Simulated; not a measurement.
# MgCd16Si16P32: results and run times by method

The system is a supercell of composition MgCd16Si16P32. A run at the HSE06 level (65 atoms, 1×1×1 shifted k mesh) finished in 20 s, on one NVIDIA GB200 GPU and 8 threads of an Arm Neoverse V2. Every run below took under a minute.

Cell: 65 atoms, edges of 11.289, 11.289 and 10.501 Å, angles of 90°, 20.59 Å³ per atom. Single point with forces, populations and analysis of states, computed with an electronic-structure code. Settings: plane waves to 420 eV with PAW; a 1×1×1 shifted k mesh; no spin polarisation; symmetry off. HSE06 took 20 s on one NVIDIA GB200 GPU and 8 threads of an Arm Neoverse V2. Result: largest force 0.276 eV/Å.

At one k point in this cell, the results of HSE06 may be off.

Starting cell: 65 atoms, edges of 11.289, 11.289 and 10.501 Å, angles of 90°, 20.59 Å³ per atom. Its atoms' positions may differ from those above. Relaxation of the atoms, computed with an electronic-structure code. Further output: populations. Settings: plane waves to 420 eV with PAW; a 1×1×1 shifted k mesh; no spin polarisation; symmetry off. PBEsol took 5.6 s on one NVIDIA GB200 GPU and 8 threads of an Arm Neoverse V2. Result: gap 0.29 eV.

The HSE06 run was launched with `dft run in.yaml --threads 8 --pin off --max-ram 118750MiB --runs-dir r --events-out ev --progress --plain --backend cuda --devices 0, --max-vram 170GiB`.

Each time is the wall time of a single run on a shared host, where other jobs can slow it. Other jobs may have used the GPU too. The program was a development build of December 2026, and later builds may differ in speed. Gaps lie between the cell's highest filled and lowest empty level on the k mesh. Results belong to these settings; their convergence is not shown here.
